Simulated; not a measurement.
What r²SCAN and CCSD(T) cost for C5H10AlN

C5H10AlN (SMILES [AlH2][N]1CC=CCC1) has 17 atoms, and is taken here as neutral and with spin multiplicity 1. A run at the CCSD(T)/def2-SVP level (152 basis functions) needed 34 s, on 4 threads of an Arm Neoverse V1. Every run below took under a minute.

Neighbour distances include: Al–N 1.79 Å, C–N 1.46 Å, C–C 1.34 to 1.53 Å, Al–H 1.58 Å. Single points, run with an electronic-structure code. Each run used 4 threads of an Arm Neoverse V1.

Method   Basis                       Energy (hartree)  Correlation energy (hartree)  Wall time  Notes
MP2      def2-TZVPP (368 functions)  −492.73901        −1.11829                      11 s       11 frozen orbitals
CCSD(T)  def2-SVP (152 functions)    −492.28642        −1.02170                      34 s       11 frozen orbitals

No ratio is drawn from the two times, since the runs differ in settings.

Another geometry was used too. Neighbour distances include: Al–N 1.79 Å, C–N 1.46 Å, C–C 1.32 to 1.53 Å, Al–H 1.54 Å. Single point, run with an electronic-structure code. Settings: def2-SVP (152 functions); no search from other starts. r²SCAN-D4 took 2.7 s on 4 threads of an Arm Neoverse V1. Result: energy −493.26005 hartree.

The CCSD(T)/def2-SVP run was launched with:
    dft run input.yaml --threads 4 --pin off --max-ram 7830MiB --events-out events.jsonl --progress --plain --runs-dir runs

Each time is the wall time of a single run on a host shared with other jobs, which makes it rough. The times of the program are those of a development build of December 2026. Unless noted, its times include a search for a lower state from other starts. Results belong to these settings; their convergence is not shown here.
